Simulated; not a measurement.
# C2H5AlGa: results and run times by method

C2H5AlGa (SMILES [CH2]1[CH2][Ga][AlH]1) has 9 atoms, and is taken here as neutral and with spin multiplicity 2. A run at the CCSD(T)/def2-SVP level (103 basis functions) finished in 32 s, on 2 threads of an Intel Xeon Platinum 8488C (Sapphire Rapids). Every run below took under a minute.

Neighbour distances include: Ga–Al 2.55 Å, Ga–C 2.10 Å, Al–C 2.13 Å, C–C 1.50 Å. Single points, computed with an electronic-structure code. Settings: unrestricted. Each one ran with 2 threads of an Intel Xeon Platinum 8488C (Sapphire Rapids).
- MP2 (def2-TZVPP, 222 functions; 16 frozen orbitals): 23 s; energy −2244.40193 hartree, correlation energy −0.63064 hartree
- CCSD(T) (def2-SVP, 103 functions; 16 frozen orbitals): 32 s; energy −2243.95048 hartree, correlation energy −0.59891 hartree

No cost ratio is given, since the runs differ in settings.

Another geometry was used too. Neighbour distances include: Ga–Al 2.78 Å, Ga–C 2.16 Å, Al–C 2.06 Å, C–C 1.54 Å. Single point, computed with an electronic-structure code. Settings: def2-SVP (103 functions); unrestricted; no search from other starts. r²SCAN-D4 took 4.5 s on 2 threads of an Intel Xeon Platinum 8488C (Sapphire Rapids). Result: energy −2245.94831 hartree.

The CCSD(T)/def2-SVP run was launched with `dft run input.yaml --threads 2 --pin off --max-ram 4350MiB --events-out events.jsonl --progress --plain --runs-dir runs`.

Times are wall-clock times, each measured once on a host shared with other jobs, which makes it rough. The times of the program are those of a development build of December 2026. Unless noted, its times include a search for a lower state from other starts. Results belong to these settings; their convergence is not shown here.
